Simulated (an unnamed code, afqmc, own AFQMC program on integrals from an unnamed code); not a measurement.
What PBE and CCSD(T) cost for CH2N

CH2N has 4 atoms, and is taken here as neutral and with spin multiplicity 6, which need not be its ground state. A run at the CCSD(T)/def2-QZVPP level (174 basis functions) finished in 15 s in the unnamed code, on 4 threads of an Arm Neoverse V1.

Neighbour distances: C–N 1.37 Å, N–H 1.00 Å. Single points, computed with the unnamed code. Settings: unrestricted.

Method    Basis                       Energy (hartree)  Correlation energy (hartree)  Wall time  Hardware                                           Notes
LDA       cc-pVDZ (38 functions)      −92.66351         –                             0.27 s     1 thread, Arm Neoverse V2
PBE       cc-pVDZ (38 functions)      −93.39166         –                             0.51 s     1 thread, Arm Neoverse V2
B97M-V    cc-pVDZ (38 functions)      −93.50048         –                             2.4 s      1 thread, Arm Neoverse V2
r²SCAN    cc-pVDZ (38 functions)      −93.47803         –                             1.3 s      1 thread, Arm Neoverse V2
HF        cc-pVDZ (38 functions)      −93.04523         –                             0.40 s     1 thread, Arm Neoverse V2
B3LYP     cc-pVDZ (38 functions)      −93.50653         –                             1.7 s      1 thread, Arm Neoverse V2
PBE0      cc-pVDZ (38 functions)      −93.40728         –                             1.8 s      1 thread, Arm Neoverse V2
ωB97M-V   cc-pVDZ (38 functions)      −93.45755         –                             3.3 s      1 thread, Arm Neoverse V2
B2PLYP    cc-pVDZ (38 functions)      −93.40928         –                             1.3 s      1 thread, Arm Neoverse V2                          2 frozen orbitals
RPA@PBE   cc-pVDZ (38 functions)      −93.38236         −0.34903                      3.0 s      1 thread, Arm Neoverse V2                          2 frozen orbitals
CCSD(T)   cc-pVDZ (38 functions)      −93.26321         −0.21797                      0.93 s     1 thread, Arm Neoverse V2                          2 frozen orbitals
CCSD(T)   def2-TZVPP (90 functions)   −93.36310         −0.26948                      3.1 s      1 × NVIDIA H100 + 1 thread, AMD EPYC 7R13 (Zen 3)  2 frozen orbitals
CCSD(T)   def2-QZVPP (174 functions)  −93.39309         −0.28478                      15 s       4 threads, Arm Neoverse V1                         2 frozen orbitals
CCSDT(Q)  cc-pVDZ (38 functions)      −93.26413         −0.21890                      11 s       1 thread, Arm Neoverse V2                          2 frozen orbitals

No ratio to PBE/cc-pVDZ is drawn for the higher levels, because of different hardware or settings or searches for a lower state. CCSDT(Q)/cc-pVDZ lies 0.92 millihartree below CCSD(T)/cc-pVDZ.

The geometry is the same as above. Single point, computed with afqmc (an in-house AFQMC program). Settings: cc-pVDZ (38 functions); unrestricted; 11 correlated electrons; integrals made beforehand. AFQMC/HF (phaseless, with the HF trial state; statistical error 0.87 millihartree) result: energy −93.26478 hartree.

The CCSD(T)/def2-QZVPP run was launched with:
    dft run in.yaml --threads 4 --pin off --events-out ev --progress --plain --max-ram 9574MiB

Each time is the wall time of a single run on a shared host, where other jobs can slow it. Other jobs may have used the GPU too. The times of the unnamed code are those of a development build of December 2026. Unless noted, its times include a search for a lower state from other starts. Results belong to these settings; their convergence is not shown here.
